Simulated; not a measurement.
# The cost of calculations on CH4AlF2N

CH4AlF2N has 9 atoms, and is taken here as neutral and with spin multiplicity 1. A run at the r²SCAN-D4/def2-SVP level (94 basis functions) finished in 4.8 s, on 1 thread of an AMD EPYC (Zen 3). Every run below took under ten seconds.

Neighbour distances include: Al–F 1.67 Å, Al–C 2.16 Å, C–N 1.27 Å, Al–H 1.51 Å. Single points, run with an electronic-structure code. Each one ran with 1 thread of an AMD EPYC (Zen 3).
- r²SCAN-D4 (def2-SVP, 94 functions; no search from other starts): 4.8 s; energy −537.02050 hartree, HOMO–LUMO gap 3.79 eV
- HF (STO-3G, 33 functions): 0.84 s; energy −528.56441 hartree

No ratio is drawn from the two times, since the runs differ in settings.

The r²SCAN-D4/def2-SVP run was launched with `dft run input.yaml --threads 1 --pin off --max-ram 2610MiB --events-out events.jsonl --progress --plain --runs-dir runs`.

Each time is the wall time of a single run on a host shared with other jobs, which makes it rough. The times of the program are those of a development build of December 2026. Unless noted, its times include a search for a lower state from other starts. The results hold for the settings shown, and need not be converged.
